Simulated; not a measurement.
How long does HSE06 take for ScAlN2?

The system is a crystal of composition ScAlN2. A run at the HSE06 level (8 atoms, 6×6×6 k mesh) finished in 3.1 min, on 4 threads of an Arm Neoverse V1. Every run below took under five minutes.

Cell: 8 atoms, space group I4_1/amd, edges of 5.196 Å, angles of 130.3°, 130.3° and 72.9°, 9.96 Å³ per atom. Single points with forces, stress and bands on a path, run with an electronic-structure code. Settings: no spin polarisation. Each one ran with 4 threads of an Arm Neoverse V1.

Method  Basis        k mesh  Gap (eV)  Pressure (GPa)  Largest force (eV/Å)  Wall time  Notes
PBE     PAW, 420 eV  8×8×8   0.94      3.6             0.082                 4.0 s
r²SCAN  PAW, 500 eV  8×8×8   1.36      0.0             0.000                 8.2 s      also fields on a grid
HSE06   PAW, 420 eV  6×6×6   2.10      −1.6            0.055                 3.1 min
PBE0    PAW, 420 eV  6×6×6   2.80      −1.6            0.058                 3.1 min

No ratio to PBE is drawn for r²SCAN, HSE06 or PBE0, since the runs differ in settings.

Starting cell: 8 atoms, space group I4_1/amd, edges of 5.222 Å, angles of 130.2°, 130.2° and 73°, 10.13 Å³ per atom. Relaxation of cell and atoms, run with an electronic-structure code. Settings: plane waves to 500 eV with PAW; an 8×8×8 k mesh; no spin polarisation. r²SCAN took 30 s on 4 threads of an Arm Neoverse V1. Result: relaxed volume 9.96 Å³/atom, gap 1.36 eV.

The HSE06 run was launched with:
    dft run input.yaml --threads 4 --pin off --max-ram 5529MiB --backend cpu --events-out ev --progress --plain --runs-dir out

Each time is the wall time of a single run on a host shared with other jobs, which makes it rough. The program was a development build of December 2026, and later builds may differ in speed. Gaps are read on the k mesh, which can miss the band edges. Results belong to these settings; their convergence is not shown here.
